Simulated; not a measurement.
The cost of calculations on C2H7FSSi2

C2H7FSSi2 (SMILES C=C[SiH2]S[SiH2]F) has 13 atoms, and is taken here as neutral and with spin multiplicity 1. A run at the CCSD(T)/def2-SVP level (131 basis functions) finished in 9.3 s, on 4 threads of an Arm Neoverse V2. Every run below took under ten seconds.

Neighbour distances include: Si–S 2.14 to 2.19 Å, Si–F 1.63 Å, Si–C 1.87 Å, C–C 1.34 Å. Single points, run with an electronic-structure code. Hardware for each run: 4 threads of an Arm Neoverse V2.

Method   Basis                       Energy (hartree)  Correlation energy (hartree)  Wall time  Notes
MP2      def2-TZVPP (317 functions)  −1155.85458       −0.99224                      5.4 s      18 frozen orbitals
CCSD(T)  def2-SVP (131 functions)    −1155.16185       −0.86529                      9.3 s      18 frozen orbitals

No cost ratio is given, since the runs differ in settings.

Another geometry was used too. Neighbour distances include: Si–S 2.13 to 2.17 Å, Si–F 1.61 Å, Si–C 1.88 Å, C–C 1.32 Å. Single point, computed with an electronic-structure code. Settings: def2-SVP (131 functions); no search from other starts. r²SCAN-D4 took 1.4 s on 4 threads of an Arm Neoverse V2. Result: energy −1156.90825 hartree.

The CCSD(T)/def2-SVP run was launched with:
    dft run input.yaml --threads 4 --pin off --max-ram 7830MiB --events-out events.jsonl --progress --plain --runs-dir runs

Each time is the wall time of a single run on a shared host, where other jobs can slow it. The times of the program are those of a development build of December 2026. Unless noted, its times include a search for a lower state from other starts. Results belong to these settings; their convergence is not shown here.
